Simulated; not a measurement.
# Timings for CHBInO: HF and r²SCAN

CHBInO (SMILES [BH-]1=[C]2[In][O+]12) has 5 atoms, and is taken here as neutral and with spin multiplicity 2. A run at the r²SCAN-D4/def2-SVP level (73 basis functions) needed 2.2 s, on 1 thread of an Intel Xeon 6975P-C (Granite Rapids). Every run below took under ten seconds.

Neighbour distances include: In–O 2.36 Å, In–C 2.31 Å, C–O 1.54 Å, B–O 1.39 Å. Single points, run with an electronic-structure code. Settings: unrestricted. Hardware for each run: 1 thread of an Intel Xeon 6975P-C (Granite Rapids).
- r²SCAN-D4 (def2-SVP, 73 functions; no search from other starts; core potential): 2.2 s; energy −328.72228 hartree
- HF (STO-3G, 43 functions): 1.9 s; energy −5818.97520 hartree

No cost ratio is given, since the runs differ in settings.

The r²SCAN-D4/def2-SVP run was launched with `dft run input.yaml --threads 1 --pin off --max-ram 2610MiB --events-out events.jsonl --progress --plain --runs-dir runs`.

Each time is the wall time of a single run on a host shared with other jobs, which makes it rough. The program was a development build of December 2026, and later builds may differ in speed. Unless noted, its times include a search for a lower state from other starts. The results hold for the settings shown, and need not be converged.
